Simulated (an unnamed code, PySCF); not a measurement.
# The cost of calculations on CH2AlFO

CH2AlFO (SMILES [F][Al]1[CH2][O]1) has 6 atoms, and is taken here as neutral and with spin multiplicity 1. A run at the CCSD(T)/def2-TZVPP level (163 basis functions) finished in 20 s in the unnamed code, on 2 threads of an Arm Neoverse V2.

Neighbour distances include: Al–F 1.63 Å, Al–O 1.69 Å, Al–C 1.87 Å, C–O 1.51 Å. Single points, run with the unnamed code. Each run used 2 threads of an Arm Neoverse V2.

| Method | Basis | Energy (hartree) | Correlation energy (hartree) | HOMO–LUMO gap (eV) | Dipole (D) | Wall time | Notes |
| --- | --- | --- | --- | --- | --- | --- | --- |
| LDA | def2-TZVPP (163 functions) | −454.36875 | – | 3.02 | – | 0.70 s |  |
| BLYP-D4 | def2-TZVPP (163 functions) | −456.93280 | – | 3.04 | – | 1.3 s |  |
| B97M-V | def2-TZVPP (163 functions) | −456.83152 | – | 3.53 | – | 6.0 s |  |
| r²SCAN-D4 | def2-TZVPP (163 functions) | −456.82415 | – | 3.70 | 1.66 | 2.8 s | also forces |
| HSE06-D4 | def2-TZVPP (163 functions) | −456.59698 | – | 4.49 | – | 1.7 s |  |
| LC-ωPBE | def2-TZVPP (163 functions) | −456.73761 | – | 10.17 | – | 1.5 s |  |
| PBE0-D4 | def2-TZVPP (163 functions) | −456.61255 | – | 5.27 | – | 1.5 s |  |
| B2PLYP | def2-TZVPP (163 functions) | −456.70305 | – | – | – | 2.6 s | 8 frozen orbitals |
| MP2 | def2-QZVPP (301 functions) | −456.19406 | −0.78769 | – | – | 7.5 s | 8 frozen orbitals |
| RPA@PBE | def2-TZVPP (163 functions) | −456.46142 | −1.12219 | – | – | 2.6 s | 8 frozen orbitals |
| CCSD(T) | def2-TZVPP (163 functions) | −456.15306 | −0.76440 | – | – | 20 s | 8 frozen orbitals |

With matching settings and hardware, B2PLYP/def2-TZVPP took about 2.0 times as long as BLYP-D4/def2-TZVPP, RPA@PBE/def2-TZVPP about 2.0 times and CCSD(T)/def2-TZVPP about 15 times. No ratio to BLYP-D4/def2-TZVPP is drawn for r²SCAN-D4/def2-TZVPP or MP2/def2-QZVPP, since the runs differ in settings.

Another geometry was used too. Neighbour distances include: Al–F 1.64 Å, Al–O 1.68 Å, Al–C 1.86 Å, C–O 1.49 Å. Single points, computed with PySCF 2.14.0. Hardware for each run: 1 thread of an Arm Neoverse V2.

| Method | Basis | Energy (hartree) | Correlation energy (hartree) | HOMO–LUMO gap (eV) | Notes |
| --- | --- | --- | --- | --- | --- |
| G₀W₀@HF | Sapporo-DZP (70 functions) | – | – | 10.29 | density fitting with cc-pvdz-jkfit |
| CCSD(T) | pcSseg-1 (85 functions) | −455.86324 | −0.62548 | – | 8 frozen orbitals |

The GW gap is that between quasiparticle levels.

The CCSD(T)/def2-TZVPP run was launched with `dft run in.yaml --threads 2 --pin off --events-out ev --progress --plain --max-ram 4352MiB`.

Each time is the wall time of a single run on a host shared with other jobs, which makes it rough. The unnamed code was a development build of December 2026, and later builds may differ in speed. Unless noted, its times include a search for a lower state from other starts. Results belong to these settings; their convergence is not shown here.
